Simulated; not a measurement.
# WH4ClF at 5 levels of theory: results, times and hardware

WH4ClF has 7 atoms, and is taken here as neutral and with spin multiplicity 1. A geometry optimisation at the PBE0/def2-SVP level (84 basis functions) finished in 41 s, on 1 thread of an Intel Xeon Platinum 8488C (Sapphire Rapids).

Neighbour distances at the start: W–Cl 2.39 Å, W–F 1.85 Å, W–H 1.72 Å. Geometry optimisations, run with an electronic-structure code. Settings: def2-SVP (84 functions); core potential.
- PBE: 40 s on 1 thread of an Arm Neoverse V1; energy −629.08005 hartree, dipole 1.36 D
- revPBE: 50 s on 1 thread of an Arm Neoverse V1; energy −629.28341 hartree, dipole 1.36 D
- HF: 19 s on 1 thread of an Arm Neoverse V1; energy −627.38180 hartree, dipole 0.49 D
- PBE0: 41 s on 1 thread of an Intel Xeon Platinum 8488C (Sapphire Rapids); energy −629.05487 hartree, dipole 1.13 D

No ratio to PBE is drawn for PBE0, since the runs differ in hardware.

Neighbour distances at the start: W–Cl 2.39 Å, W–F 1.85 Å, W–H 1.72 Å. Geometry optimisation, run with an electronic-structure code. Settings: def2-SVP (84 functions); core potential. r²SCAN took 79 s on 2 threads of an Intel Xeon Platinum 8259CL (Cascade Lake). Result: energy −629.29908 hartree, dipole 1.56 D.

The PBE0 run was launched with `dft run input.yaml --threads 1 --pin off --max-ram 2048MiB --backend cpu --events-out ev --progress --plain --runs-dir out`.

Times are wall-clock times, each measured once on a shared host, where other jobs can slow it. The program was a development build of December 2026, and later builds may differ in speed. Unless noted, its times include a search for a lower state from other starts. Results belong to these settings; their convergence is not shown here.
